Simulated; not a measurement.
# The cost of calculations on CH3NSSi

CH3NSSi has 7 atoms, and is taken here as neutral and with spin multiplicity 1. A run at the CCSD(T)/def2-TZVPP level (188 basis functions) finished in 52 s, on 2 threads of an Arm Neoverse V2.

Neighbour distances include: Si–S 2.17 Å, C–S 1.80 Å, Si–N 1.76 Å, Si–C 2.22 Å. Single points, run with an electronic-structure code. Settings: def2-TZVPP (188 functions). Each run used 2 threads of an Arm Neoverse V2.
- PBE-D4: 2.4 s; energy −781.98172 hartree
- r²SCAN-D4: 5.5 s; energy −782.30335 hartree
- B3LYP-D4: 3.2 s; energy −782.45402 hartree
- PBE0-D4: 3.1 s; energy −782.04175 hartree, HOMO–LUMO gap 6.49 eV
- ωB97M-V: 9.5 s; energy −782.33286 hartree
- CCSD(T) (12 frozen orbitals): 52 s; energy −781.29565 hartree, correlation energy −0.70762 hartree

On like hardware and at like settings, r²SCAN-D4 took about 2.3 times as long as PBE-D4, ωB97M-V about 4.0 times and CCSD(T) about 21 times.

The CCSD(T) run was launched with `dft run in.yaml --threads 2 --pin off --events-out ev --progress --plain --max-ram 4352MiB`.

Times are wall-clock times, each measured once on a host shared with other jobs, which makes it rough. The program was a development build of December 2026, and later builds may differ in speed. Unless noted, its times include a search for a lower state from other starts. Results belong to these settings; their convergence is not shown here.
